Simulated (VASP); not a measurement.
# SrB2Si2O8: results and run times by method

The system is a periodic cell of composition SrB2Si2O8. A run at the r²SCAN level (52 atoms, 3×3×3 k mesh) needed 7.9 min in VASP, on one NVIDIA H100 GPU and 4 MPI ranks on an AMD EPYC 7R13 (Zen 3). Every run below took under ten minutes.

Cell: 52 atoms, space group Pnma, edges of 8.155, 7.919 and 8.921 Å, angles of 90°, 11.08 Å³ per atom. Single point with forces, stress and field gradients, run with VASP 6.6.1. Settings: plane waves to 580 eV with PAW (B, O, Si, Sr_sv); a 3×3×3 k mesh; no spin polarisation. r²SCAN took 7.9 min on one NVIDIA H100 GPU and 4 MPI ranks on an AMD EPYC 7R13 (Zen 3). Result: gap 6.28 eV, pressure −1.2 GPa, largest force 0.370 eV/Å.

The time of r²SCAN includes a first step with PBE, which took 4.1 min. A busy host probably lengthened the run of r²SCAN.

Cell: 52 atoms, space group Pnma, edges of 8.155, 7.919 and 8.921 Å, angles of 90°, 11.08 Å³ per atom. Single point with forces, stress and field gradients, computed with VASP 6.6.1. Settings: plane waves to 520 eV with PAW (B, O, Si, Sr_sv); a 3×3×3 k mesh; no spin polarisation. PBE took 3.9 min on one NVIDIA H100 GPU and 4 MPI ranks on an AMD EPYC 7R13 (Zen 3). Result: gap 5.70 eV, pressure 5.8 GPa, largest force 0.579 eV/Å.

The forces show that the atoms are well away from equilibrium. A busy host probably lengthened the run of PBE.

Each step of the r²SCAN run was launched with `mpirun -np 4 vasp_std > vasp.out`.

Each time is the wall time of a single run on a shared host, where other jobs can slow it. Other jobs may have used the GPU too. Gaps are read on the k mesh, which can miss the band edges. Results belong to these settings; their convergence is not shown here.
